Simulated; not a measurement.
# What r²SCAN and B2PLYP cost for C8H6BF3Se

C8H6BF3Se (SMILES FB(F)c1cc2c(cc1F)CC[Se]2) has 19 atoms, and is taken here as neutral and with spin multiplicity 1. A run at the B2PLYP/def2-TZVP level (456 basis functions) needed 9.3 s, on 8 threads of an Intel Xeon 6975P-C (Granite Rapids).

Neighbour distances include: C–Se 1.90 to 1.96 Å, C–F 1.33 Å, B–F 1.32 Å, C–C 1.39 to 1.52 Å. Single points, run with an electronic-structure code. Settings: def2-TZVP (456 functions).

| Method | Energy (hartree) | Wall time | Hardware | Notes |
| --- | --- | --- | --- | --- |
| PBE0-D4 | −3033.84518 | 12 s | 8 threads, Intel Xeon Platinum 8259CL (Cascade Lake) |  |
| B2PLYP | −3033.95929 | 9.3 s | 8 threads, Intel Xeon 6975P-C (Granite Rapids) | 21 frozen orbitals; no search from other starts |

No cost ratio is given, since the runs differ in hardware and settings.

Another geometry was used too. Neighbour distances include: C–Se 1.90 to 1.98 Å, C–F 1.34 Å, B–F 1.31 to 1.32 Å, C–C 1.38 to 1.52 Å. Single point, computed with an electronic-structure code. Settings: def2-SVP (230 functions); no search from other starts. r²SCAN-D4 took 3.6 s on 8 threads of an Intel Xeon Platinum 8259CL (Cascade Lake). Result: energy −3033.45605 hartree, HOMO–LUMO gap 3.03 eV.

The B2PLYP/def2-TZVP run was launched with `dft run input.yaml --threads 8 --pin off --max-ram 27840MiB --events-out events.jsonl --progress --plain --runs-dir runs`.

Times are wall-clock times, each measured once on a host shared with other jobs, which makes it rough. The times of the program are those of a development build of December 2026. Unless noted, its times include a search for a lower state from other starts. The results hold for the settings shown, and need not be converged.
